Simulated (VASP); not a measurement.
# How long does r²SCAN take for Sn2BiO8?

The system is a supercell of composition Sn2BiO8. A run at the r²SCAN level (11 atoms, 2×2×2 shifted k mesh) took 3.7 min in VASP, with 1 MPI rank on an AMD EPYC 9R45 (Zen 5). Every run below took under five minutes.

Cell: 11 atoms, edges of 4.769, 4.769 and 6.424 Å, angles of 90°, 13.28 Å³ per atom. Single points with forces, stress and populations, computed with VASP 6.6.1. Settings: plane waves to 520 eV with PAW (Bi_d, O, Sn_d); a 2×2×2 shifted k mesh; spin-polarised.

| Method | Gap (eV) | Pressure (GPa) | Largest force (eV/Å) | Net moment (μB) | Wall time | Hardware |
| --- | --- | --- | --- | --- | --- | --- |
| PBEsol | 0.08 | 3.6 | 1.242 | 3.00 | 2.2 min | 1 MPI rank, AMD EPYC 7R43 (Zen 3) |
| r²SCAN | 0.13 | 2.6 | 1.298 | 3.00 | 3.7 min | 1 MPI rank, AMD EPYC 9R45 (Zen 5) |

No cost ratio is given, since the runs differ in hardware and settings. The forces show that the atoms are well away from equilibrium. The time of r²SCAN includes a first step with PBE, which took 47 s.

Each step of the r²SCAN run was launched with `mpirun -np 1 vasp_std > vasp.out`.

Each time is the wall time of a single run on a shared host, where other jobs can slow it. Gaps lie between the cell's highest filled and lowest empty level on the k mesh. The results hold for the settings shown, and need not be converged.
